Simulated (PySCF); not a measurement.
# The cost of calculations on C3H9BO3

C3H9BO3 (SMILES CCOCB(O)O) has 16 atoms, and is taken here as neutral and with spin multiplicity 1. An NMR calculation at the PBE0/pcSseg-1 level (164 basis functions) needed 28 s in PySCF, on 1 thread of an Intel Xeon Platinum 8259CL (Cascade Lake).

Neighbour distances include: C–O 1.41 to 1.43 Å, B–O 1.35 Å, C–C 1.53 Å, B–C 1.61 Å. NMR calculations with field gradients, computed with PySCF 2.14.0 (with in-house routines). Settings: density fitting. Each one ran with 1 thread of an Intel Xeon Platinum 8259CL (Cascade Lake).
- KT2 (ANO-RCC-VDZP, 143 functions): 2.2 min; mean C shielding 141.0 ppm, mean H shielding 28.58 ppm, HOMO–LUMO gap 5.66 eV
- PBE0 (pcSseg-1, 164 functions): 28 s; mean C shielding 138.0 ppm, mean H shielding 28.69 ppm, HOMO–LUMO gap 8.86 eV

No ratio is drawn from the two times, since the runs differ in settings.

Times are wall-clock times, each measured once on a shared host, where other jobs can slow it. The results hold for the settings shown, and need not be converged.
